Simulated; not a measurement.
C3H9F3InP: results and run times by method

C3H9F3InP has 17 atoms, and is taken here as neutral and with spin multiplicity 1. A run at the RPA@PBE/def2-TZVP level (327 basis functions) needed 19 s, on 4 threads of an Arm Neoverse V2, building on an earlier run. Every run below took under a minute.

Neighbour distances: In–P 2.60 Å, In–F 1.96 to 2.01 Å, C–P 1.82 Å, C–H 1.10 Å. Single points, computed with an electronic-structure code. Settings: def2-TZVP (327 functions); no search from other starts; core potential; started from an earlier run. Each run used 4 threads of an Arm Neoverse V2.

Method      Energy (hartree)  Correlation energy (hartree)  HOMO–LUMO gap (eV)  Dipole (D)  Wall time  Notes
PBE-D4      −950.48820        –                             4.75                8.34        6.5 s      also forces
r²SCAN-D4   −950.94160        –                             5.34                –           11 s
HF          −947.43243        –                             13.44               –           7.0 s
PBE0-D4     −950.53289        –                             7.05                –           12 s
r²SCAN0-D4  −950.84913        –                             7.41                –           14 s
PBE-QIDH    −950.17469        –                             –                   –           18 s       15 frozen orbitals
MP2         −949.14127        −1.70883                      –                   –           11 s       15 frozen orbitals
RPA@PBE     −949.96913        −2.65732                      –                   –           19 s       15 frozen orbitals

No ratio to PBE-D4 is drawn for the higher levels, since the runs differ in settings.

The RPA@PBE run was launched with:
    dft run in.yaml --threads 4 --pin off --events-out ev --progress --plain --max-ram 4787MiB

Each time is the wall time of a single run on a shared host, where other jobs can slow it. The times of the program are those of a development build of December 2026. Results belong to these settings; their convergence is not shown here.
